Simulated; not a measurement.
# CHGeP: results and run times by method

CHGeP has 4 atoms, and is taken here with a charge of +1 and with spin multiplicity 2. A run at the CCSDT(Q)/cc-pVDZ level (64 basis functions) took 14 s, on one NVIDIA H100 GPU and 2 threads of an AMD EPYC 7R13 (Zen 3). Every run below took under a minute.

Neighbour distances: Ge–C 1.78 Å, C–P 1.64 Å, P–H 1.44 Å. Single points, computed with an electronic-structure code. Settings: cc-pVDZ (64 functions); unrestricted.

| Method | Energy (hartree) | Correlation energy (hartree) | Wall time | Hardware | Notes |
| --- | --- | --- | --- | --- | --- |
| LDA | −2451.85348 | – | 1.4 s | 1 thread, AMD EPYC 7R13 (Zen 3) |  |
| PBE | −2456.12300 | – | 2.7 s | 1 thread, AMD EPYC 7R13 (Zen 3) |  |
| r²SCAN | −2456.57498 | – | 5.0 s | 1 thread, AMD EPYC 7R13 (Zen 3) |  |
| HF | −2454.17232 | – | 6.5 s | 1 thread, AMD EPYC 7R13 (Zen 3) |  |
| B3LYP | −2456.70591 | – | 2.7 s | 1 thread, AMD EPYC 7R13 (Zen 3) |  |
| PBE0 | −2456.19765 | – | 3.6 s | 1 thread, AMD EPYC 7R13 (Zen 3) |  |
| ωB97M-V | −2456.49416 | – | 10 s | 1 thread, AMD EPYC 7R13 (Zen 3) |  |
| B2PLYP | −2456.05456 | – | 6.0 s | 1 thread, AMD EPYC 7R13 (Zen 3) | 20 frozen orbitals |
| RPA@PBE | −2454.62582 | −0.50239 | 4.1 s | 1 thread, AMD EPYC 7R13 (Zen 3) | 20 frozen orbitals |
| CCSD(T) | −2454.49466 | −0.32234 | 22 s | 1 thread, AMD EPYC 7R13 (Zen 3) | 20 frozen orbitals |
| CCSDT(Q) | −2454.49912 | −0.32680 | 14 s | 1 × NVIDIA H100 + 2 threads, AMD EPYC 7R13 (Zen 3) | 20 frozen orbitals |

No ratio to PBE is drawn for the higher levels, because of different hardware or searches for a lower state. ⟨S²⟩ of the unrestricted determinant reaches 1.03, against 0.75 for a pure spin state. CCSDT(Q) lies 4.46 millihartree below CCSD(T). The T1 diagnostic reaches 0.067, so coupled cluster is less dependable here than usual.

The CCSDT(Q) run was launched with `dft run in.yaml --threads 2 --pin off --events-out ev --progress --plain --max-ram 24576MiB --backend cuda --devices 0, --max-vram 18GiB`.

Each time is the wall time of a single run on a shared host, where other jobs can slow it. Other jobs may have used the GPU too. The times of the program are those of a development build of December 2026. Unless noted, its times include a search for a lower state from other starts. Results belong to these settings; their convergence is not shown here.
